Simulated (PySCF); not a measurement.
# How long does PBE0 take for C4H8SSe?

C4H8SSe (SMILES C=C(SC)[Se]C) has 14 atoms, and is taken here as neutral and with spin multiplicity 1. An NMR calculation at the PBE0/pcSseg-1 level (173 basis functions) needed 18 s in PySCF, on 1 thread of an AMD EPYC 9R14 (Zen 4). Every run below took under a minute.

Neighbour distances: C–Se 1.92 to 1.95 Å, C–S 1.76 to 1.81 Å, C–C 1.33 Å, C–H 1.08 to 1.09 Å. NMR calculations, computed with PySCF 2.14.0 (with in-house routines). Settings: pcSseg-1 (173 functions); density fitting. Each one ran with 1 thread of an AMD EPYC 9R14 (Zen 4).
- KT2 (continuum solvent, methanol): 18 s; mean C shielding 115.6 ppm, mean H shielding 28.42 ppm, HOMO–LUMO gap 4.02 eV
- PBE0 (also field gradients): 18 s; mean C shielding 112.2 ppm, mean H shielding 28.71 ppm, HOMO–LUMO gap 5.97 eV

No ratio is drawn from the two times, since the runs differ in settings.

Times are wall-clock times, each measured once on a shared host, where other jobs can slow it. Results belong to these settings; their convergence is not shown here.
